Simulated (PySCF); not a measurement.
# The cost of calculations on C5H11N

C5H11N (SMILES CC1CCCN1) has 17 atoms, and is taken here as neutral and with spin multiplicity 1. A TDDFT calculation at the PBE0/def2-SVPD level (208 basis functions) finished in 27 s in PySCF, on 1 thread of an Intel Xeon Platinum 8488C (Sapphire Rapids).

Neighbour distances: C–N 1.45 to 1.46 Å, C–C 1.52 to 1.56 Å, N–H 1.02 Å, C–H 1.09 to 1.10 Å. TDDFT calculation with polarisability and fields on a grid, run with PySCF 2.14.0 (with in-house routines). Settings: def2-SVPD (208 functions); density fitting. PBE0 (6 singlets and 2 triplets) took 27 s on 1 thread of an Intel Xeon Platinum 8488C (Sapphire Rapids). Result: lowest singlet excitation 6.07 eV, HOMO–LUMO gap 7.28 eV.

Another geometry was used too. Neighbour distances: C–N 1.45 Å, C–C 1.51 to 1.54 Å, N–H 1.02 Å, C–H 1.10 to 1.12 Å. Single point, run with PySCF 2.14.0 (with in-house routines). Settings: ma-def2-SVP (163 functions); density fitting; continuum solvent, tetrahydrofuran. M06-2X took 31 s on 1 thread of an Arm Neoverse N1. Result: energy −251.59390 hartree, HOMO–LUMO gap 8.58 eV, dipole 1.43 D.

Each time is the wall time of a single run on a host shared with other jobs, which makes it rough. The results hold for the settings shown, and need not be converged.
